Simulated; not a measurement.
# C4H9BOS: results and run times by method

C4H9BOS (SMILES BO.C#CCSC) has 16 atoms, and is taken here as neutral and with spin multiplicity 1. A run at the r²SCAN-D4/def2-SVP level (147 basis functions) took 1.7 s, on 4 threads of an Arm Neoverse V2. Every run below took under ten seconds.

Neighbour distances include: C–S 1.82 to 1.84 Å, B–O 1.34 Å, C–C 1.20 to 1.44 Å, O–H 0.96 Å. No bond of normal length joins C4H6S and BH3O, which come within 2.49 Å. Single points, run with an electronic-structure code. Each one ran with 4 threads of an Arm Neoverse V2.

| Method | Basis | Energy (hartree) | Wall time | Notes |
| --- | --- | --- | --- | --- |
| r²SCAN-D4 | def2-SVP (147 functions) | −655.55457 | 1.7 s | no search from other starts |
| HF | STO-3G (48 functions) | −646.18867 | 0.21 s |  |

No ratio is drawn from the two times, since the runs differ in settings.

The r²SCAN-D4/def2-SVP run was launched with `dft run input.yaml --threads 4 --pin off --max-ram 7830MiB --events-out events.jsonl --progress --plain --runs-dir runs`.

Times are wall-clock times, each measured once on a host shared with other jobs, which makes it rough. The times of the program are those of a development build of December 2026. Unless noted, its times include a search for a lower state from other starts. The results hold for the settings shown, and need not be converged.
